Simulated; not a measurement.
# Timings for In2Sb3: PBE, PBE0 and more

In2Sb3 has 5 atoms, and is taken here with a charge of +1 and with spin multiplicity 3, which need not be its ground state. A run at the PBE0-D4/def2-TZVP level (250 basis functions) needed 52 s, on 4 threads of an Arm Neoverse V2.

Neighbour distances: Sb–Sb 2.79 Å, In–Sb 3.02 to 3.39 Å, In–In 3.51 Å. Single points, computed with an electronic-structure code. Settings: def2-TZVP (250 functions); unrestricted; no search from other starts; core potential. Each run used 4 threads of an Arm Neoverse V2.
- PBE-D4 (started from an earlier run): 10 s; energy −1100.97907 hartree
- r²SCAN-D4 (started from an earlier run): 21 s; energy −1101.38210 hartree
- PBE0-D4: 52 s; energy −1100.98785 hartree

No ratio to PBE-D4 is drawn for r²SCAN-D4 or PBE0-D4, because of different settings or a start from an earlier run.

The PBE0-D4 run was launched with `dft run in.yaml --threads 4 --pin off --events-out ev --progress --plain --max-ram 4787MiB`.

Each time is the wall time of a single run on a host shared with other jobs, which makes it rough. The program was a development build of December 2026, and later builds may differ in speed. Results belong to these settings; their convergence is not shown here.
